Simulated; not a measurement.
# What r²SCAN and CCSD(T) cost for C4H10GeO

C4H10GeO (SMILES C[C](C)([GeH3])C=O) has 16 atoms, and is taken here as neutral and with spin multiplicity 1. A run at the CCSD(T)/def2-SVP level (152 basis functions) took 2.1 min, on 2 threads of an Intel Xeon at 2.5 GHz (Skylake/Cascade Lake).

Neighbour distances include: Ge–C 2.01 Å, C–O 1.21 Å, C–C 1.50 to 1.53 Å, Ge–H 1.53 to 1.54 Å. Single points, computed with an electronic-structure code. Hardware for each run: 2 threads of an Intel Xeon at 2.5 GHz (Skylake/Cascade Lake).

| Method | Basis | Energy (hartree) | Correlation energy (hartree) | Wall time | Notes |
| --- | --- | --- | --- | --- | --- |
| MP2 | def2-TZVPP (343 functions) | −2308.77883 | −1.18458 | 46 s | 14 frozen orbitals |
| CCSD(T) | def2-SVP (152 functions) | −2308.14302 | −1.07441 | 2.1 min | 14 frozen orbitals |

No ratio is drawn from the two times, since the runs differ in settings.

Another geometry was used too. Neighbour distances include: Ge–C 2.02 Å, C–O 1.20 Å, C–C 1.49 to 1.53 Å, Ge–H 1.49 to 1.50 Å. Single point, computed with an electronic-structure code. Settings: def2-SVP (152 functions); no search from other starts. r²SCAN-D4 took 6.6 s on 2 threads of an Intel Xeon at 2.5 GHz (Skylake/Cascade Lake). Result: energy −2310.07317 hartree, HOMO–LUMO gap 4.26 eV.

The CCSD(T)/def2-SVP run was launched with `dft run input.yaml --threads 2 --pin off --max-ram 5220MiB --events-out events.jsonl --progress --plain --runs-dir runs`.

Each time is the wall time of a single run on a shared host, where other jobs can slow it. The program was a development build of December 2026, and later builds may differ in speed. Unless noted, its times include a search for a lower state from other starts. Results belong to these settings; their convergence is not shown here.
